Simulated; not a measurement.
# Timings for CH5InO: PBE, CCSD(T) and more

CH5InO has 8 atoms, and is taken here as neutral and with spin multiplicity 1. A run at the CCSD(T)/def2-TZVPP level (182 basis functions) took 59 s, on 2 threads of an Arm Neoverse V2. Every run below took under five minutes.

Neighbour distances include: In–O 2.51 Å, In–C 2.00 Å, In–H 1.69 Å, O–H 0.96 to 0.98 Å. Single points, run with an electronic-structure code. Settings: def2-TZVPP (182 functions); core potential. Each run used 2 threads of an Arm Neoverse V2.

| Method | Energy (hartree) | Correlation energy (hartree) | HOMO–LUMO gap (eV) | Wall time | Notes |
| --- | --- | --- | --- | --- | --- |
| PBE-D4 | −306.31644 | – | – | 1.6 s |  |
| r²SCAN-D4 | −306.45550 | – | – | 3.6 s |  |
| B3LYP-D4 | −306.52882 | – | – | 1.9 s |  |
| PBE0-D4 | −306.31519 | – | 4.11 | 2.1 s |  |
| ωB97M-V | −306.33552 | – | – | 7.5 s |  |
| CCSD(T) | −305.58319 | −0.77894 | – | 59 s | 6 frozen orbitals |

At the same numerical settings on the same kind of machine, r²SCAN-D4 took about 2.3 times as long as PBE-D4, ωB97M-V about 4.8 times and CCSD(T) about 38 times.

The CCSD(T) run was launched with `dft run in.yaml --threads 2 --pin off --events-out ev --progress --plain --max-ram 4352MiB`.

Times are wall-clock times, each measured once on a shared host, where other jobs can slow it. The program was a development build of December 2026, and later builds may differ in speed. Unless noted, its times include a search for a lower state from other starts. The results hold for the settings shown, and need not be converged.
